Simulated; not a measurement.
# Timings for C3H5ClGeN2: r²SCAN, CCSD(T) and more

C3H5ClGeN2 (SMILES Clc1cnc[n]1[GeH3]) has 12 atoms, and is taken here as neutral and with spin multiplicity 1. A run at the CCSD(T)/def2-SVP level (145 basis functions) needed 1.8 min, on 2 threads of an Intel Xeon at 2.5 GHz (Skylake/Cascade Lake). Every run below took under five minutes.

Neighbour distances include: Ge–N 1.89 Å, C–Cl 1.73 Å, C–N 1.31 to 1.38 Å, C–C 1.38 Å. Single points, run with an electronic-structure code. Each run used 2 threads of an Intel Xeon at 2.5 GHz (Skylake/Cascade Lake).

| Method | Basis | Energy (hartree) | Correlation energy (hartree) | Wall time | Notes |
| --- | --- | --- | --- | --- | --- |
| MP2 | def2-TZVPP (315 functions) | −2761.68481 | −1.32421 | 46 s | 19 frozen orbitals |
| CCSD(T) | def2-SVP (145 functions) | −2760.84535 | −1.16017 | 1.8 min | 19 frozen orbitals |

No cost ratio is given, since the runs differ in settings.

Another geometry was used too. Neighbour distances include: Ge–N 1.85 Å, C–Cl 1.70 Å, C–N 1.30 to 1.37 Å, C–C 1.36 Å. Single point, run with an electronic-structure code. Settings: def2-SVP (145 functions); no search from other starts. r²SCAN-D4 took 8.4 s on 2 threads of an Intel Xeon at 2.5 GHz (Skylake/Cascade Lake). Result: energy −2763.29075 hartree, HOMO–LUMO gap 5.36 eV.

The CCSD(T)/def2-SVP run was launched with `dft run input.yaml --threads 2 --pin off --max-ram 5220MiB --events-out events.jsonl --progress --plain --runs-dir runs`.

Each time is the wall time of a single run on a host shared with other jobs, which makes it rough. The program was a development build of December 2026, and later builds may differ in speed. Unless noted, its times include a search for a lower state from other starts. Results belong to these settings; their convergence is not shown here.
